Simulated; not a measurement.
# The cost of calculations on CH3F3SeSi

CH3F3SeSi (SMILES C[Se][Si](F)(F)F) has 9 atoms, and is taken here as neutral and with spin multiplicity 1. A run at the CCSD(T)/def2-TZVPP level (256 basis functions) needed 6.2 min, on 4 threads of an Arm Neoverse V2.

Neighbour distances: Si–Se 2.22 Å, C–Se 1.96 Å, Si–F 1.57 to 1.58 Å, C–H 1.09 Å. Single points, computed with an electronic-structure code. Hardware for each run: 4 threads of an Arm Neoverse V2.

| Method | Basis | Energy (hartree) | Correlation energy (hartree) | HOMO–LUMO gap (eV) | Dipole (D) | Wall time | Notes |
| --- | --- | --- | --- | --- | --- | --- | --- |
| BLYP-D4 | def2-TZVPP (256 functions) | −3030.89723 | – | 4.68 | – | 2.0 s |  |
| revPBE-D4 | def2-TZVPP (256 functions) | −3030.52720 | – | 4.78 | – | 1.9 s |  |
| B97M-V | def2-TZVPP (256 functions) | −3030.27313 | – | 5.34 | – | 8.0 s |  |
| r²SCAN-D4 | def2-TZVPP (256 functions) | −3030.71463 | – | 5.29 | 2.46 | 4.6 s | also forces |
| BHLYP-D4 | def2-TZVPP (256 functions) | −3030.76173 | – | 8.78 | – | 3.6 s |  |
| HSE06-D4 | def2-TZVPP (256 functions) | −3030.14032 | – | 6.06 | – | 3.8 s |  |
| PBE0-D4 | def2-TZVPP (256 functions) | −3030.15834 | – | 6.84 | – | 3.2 s |  |
| B2PLYP | def2-TZVPP (256 functions) | −3030.20539 | – | – | – | 6.5 s | 18 frozen orbitals |
| MP2 | def2-QZVPP (477 functions) | −3028.89636 | −1.70238 | – | – | 27 s | 18 frozen orbitals |
| RPA@PBE | def2-TZVPP (256 functions) | −3029.02016 | −1.98185 | – | – | 6.0 s | 18 frozen orbitals |
| CCSD(T) | def2-TZVPP (256 functions) | −3028.48574 | −1.36533 | – | – | 6.2 min | 18 frozen orbitals |

At the same numerical settings on the same kind of machine, B2PLYP/def2-TZVPP took about 3.2 times as long as BLYP-D4/def2-TZVPP, RPA@PBE/def2-TZVPP about 2.9 times and CCSD(T)/def2-TZVPP about 180 times. No ratio to BLYP-D4/def2-TZVPP is drawn for r²SCAN-D4/def2-TZVPP or MP2/def2-QZVPP, since the runs differ in settings.

The CCSD(T)/def2-TZVPP run was launched with `dft run in.yaml --threads 4 --pin off --events-out ev --progress --plain --max-ram 11315MiB`.

Times are wall-clock times, each measured once on a shared host, where other jobs can slow it. The program was a development build of December 2026, and later builds may differ in speed. Unless noted, its times include a search for a lower state from other starts. The results hold for the settings shown, and need not be converged.
